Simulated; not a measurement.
# How long does PBE0 take for Cu3Cl3?

Cu3Cl3 has 6 atoms, and is taken here as neutral and with spin multiplicity 3, which need not be its ground state. A run at the PBE0-D4/def2-TZVP level (246 basis functions) finished in 55 s, on 4 threads of an Arm Neoverse V1. Every run below took under five minutes.

Neighbour distances: Cu–Cu 2.50 Å, Cu–Cl 2.21 Å. Single points, run with an electronic-structure code. Settings: def2-TZVP (246 functions); unrestricted; no search from other starts. Hardware for each run: 4 threads of an Arm Neoverse V1.

| Method | Energy (hartree) | Wall time | Notes |
| --- | --- | --- | --- |
| PBE-D4 | −6301.10495 | 20 s | started from an earlier run |
| r²SCAN-D4 | −6302.26584 | 78 s | started from an earlier run |
| PBE0-D4 | −6301.18151 | 55 s |  |

No ratio to PBE-D4 is drawn for r²SCAN-D4 or PBE0-D4, because of different settings or a start from an earlier run.

The PBE0-D4 run was launched with `dft run in.yaml --threads 4 --pin off --events-out ev --progress --plain --max-ram 4787MiB`.

Each time is the wall time of a single run on a host shared with other jobs, which makes it rough. The times of the program are those of a development build of December 2026. The results hold for the settings shown, and need not be converged.
